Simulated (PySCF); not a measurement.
# How long does PBE0 take for C3H12GeN2?

C3H12GeN2 (SMILES CCCN[NH][GeH3]) has 18 atoms, and is taken here as neutral and with spin multiplicity 1. An NMR calculation at the PBE0/pcSseg-1 level (186 basis functions) took 33 s in PySCF, on 1 thread of an Arm Neoverse V1. Every run below took under a minute.

Neighbour distances include: Ge–N 1.81 Å, N–N 1.42 Å, C–N 1.45 Å, C–C 1.52 to 1.53 Å. NMR calculations, run with PySCF 2.14.0 (with in-house routines). Settings: density fitting.

| Method | Basis | Mean C shielding (ppm) | Mean H shielding (ppm) | HOMO–LUMO gap (eV) | Wall time | Hardware | Notes |
| --- | --- | --- | --- | --- | --- | --- | --- |
| revPBE | 6-31G (96 functions) | 163.5 | 30.51 | 4.97 | 31 s | 1 thread, Arm Neoverse N1 | also field gradients and a triplet excitation |
| PBE0 | pcSseg-1 (186 functions) | 153.0 | 29.26 | 7.61 | 33 s | 1 thread, Arm Neoverse V1 | also field gradients and fields on a grid |
| mPW1PW91 | pcSseg-0 (94 functions) | 160.7 | 30.92 | 7.68 | 14 s | 1 thread, Arm Neoverse N1 |  |

No ratio to revPBE/6-31G is drawn for PBE0/pcSseg-1 or mPW1PW91/pcSseg-0, since the runs differ in hardware or settings.

Each time is the wall time of a single run on a shared host, where other jobs can slow it. Results belong to these settings; their convergence is not shown here.
